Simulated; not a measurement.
# Timings for C3H5ClGe: PBE and PBE-QIDH

C3H5ClGe has 10 atoms, and is taken here with a charge of −1 and with spin multiplicity 2. A run at the PBE-QIDH/pcseg-2 level (237 basis functions) finished in 26 s, on 4 threads of an AMD EPYC 9R14 (Zen 4).

Neighbour distances include: Ge–C 2.00 to 2.04 Å, C–Cl 1.68 Å, C–C 1.37 to 1.59 Å, Ge–H 1.44 to 1.53 Å. The geometry need not be a minimum. Single point, run with an electronic-structure code. Settings: cc-pVDZ (112 functions); unrestricted. PBE-D4 took 7.5 s on 4 threads of an AMD EPYC 9R14 (Zen 4). Result: energy −2653.73103 hartree.

Another geometry was used too. Neighbour distances include: Ge–C 1.81 to 2.40 Å, C–Cl 1.80 Å, C–C 1.27 to 1.52 Å, Ge–H 1.37 to 1.58 Å. The geometry need not be a minimum. Single point, computed with an electronic-structure code. Settings: pcseg-2 (237 functions); unrestricted. PBE-QIDH (17 frozen orbitals) took 26 s on 4 threads of an AMD EPYC 9R14 (Zen 4). Result: energy −2653.44052 hartree.

The PBE-QIDH/pcseg-2 run was launched with `dft run in.yaml --threads 4 --pin off --events-out ev --progress --plain --max-ram 10444MiB`.

Times are wall-clock times, each measured once on a shared host, where other jobs can slow it. The program was a development build of December 2026, and later builds may differ in speed. Unless noted, its times include a search for a lower state from other starts. Results belong to these settings; their convergence is not shown here.
